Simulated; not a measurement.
# How long does r²SCAN take for NaC2NO3?

The system is a periodic cell of composition NaC2NO3. A run at the r²SCAN level (28 atoms, 6×4×1 k mesh) finished in 2.0 min, on 1 thread of an Arm Neoverse V2.

Cell: 28 atoms, space group P2_1/c, edges of 3.588, 5.399 and 21.616 Å, angles of 90°, 96.3° and 90°, 14.86 Å³ per atom. Single points with forces, stress, populations and field gradients, computed with an electronic-structure code. Settings: a 6×4×1 k mesh; no spin polarisation. Each one ran with 1 thread of an Arm Neoverse V2.

| Method | Basis | Gap (eV) | Pressure (GPa) | Largest force (eV/Å) | Wall time | Notes |
| --- | --- | --- | --- | --- | --- | --- |
| PBE | PAW, 420 eV | 4.47 | −0.6 | 0.612 | 57 s |  |
| r²SCAN | PAW, 500 eV | 5.04 | −3.8 | 1.537 | 2.0 min | also fields on a grid |

No ratio is drawn from the two times, since the runs differ in settings. The forces show that the atoms are well away from equilibrium.

The r²SCAN run was launched with `dft run input.yaml --threads 1 --pin off --max-ram 2560MiB --backend cpu --events-out ev --progress --plain --runs-dir out`.

Times are wall-clock times, each measured once on a host shared with other jobs, which makes it rough. The times of the program are those of a development build of December 2026. Gaps are read on the k mesh, which can miss the band edges. Results belong to these settings; their convergence is not shown here.
